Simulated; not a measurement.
# C2H4BClGe: results and run times by method

C2H4BClGe has 9 atoms, and is taken here with a charge of +1 and with spin multiplicity 2. A run at the B2GP-PLYP/x2c-TZVPPall level (239 basis functions) finished in 2.6 min, on 4 threads of an Arm Neoverse V1. Every run below took under five minutes.

Neighbour distances include: Ge–Cl 2.13 Å, Ge–C 1.91 to 2.00 Å, B–Ge 2.37 Å, C–C 1.31 Å. Single points with forces, computed with an electronic-structure code. Settings: unrestricted. Hardware for each run: 4 threads of an Arm Neoverse V1.
- CAM-B3LYP (def2-SVPD, 157 functions): 11 s; energy −2639.86401 hartree
- B2GP-PLYP (x2c-TZVPPall, 239 functions; 17 frozen orbitals): 2.6 min; energy −2662.74433 hartree

No ratio is drawn from the two times, since the runs differ in settings.

The B2GP-PLYP/x2c-TZVPPall run was launched with `dft run in.yaml --threads 4 --pin off --events-out ev --progress --plain --max-ram 10444MiB`.

Each time is the wall time of a single run on a shared host, where other jobs can slow it. The times of the program are those of a development build of December 2026. Unless noted, its times include a search for a lower state from other starts. Results belong to these settings; their convergence is not shown here.
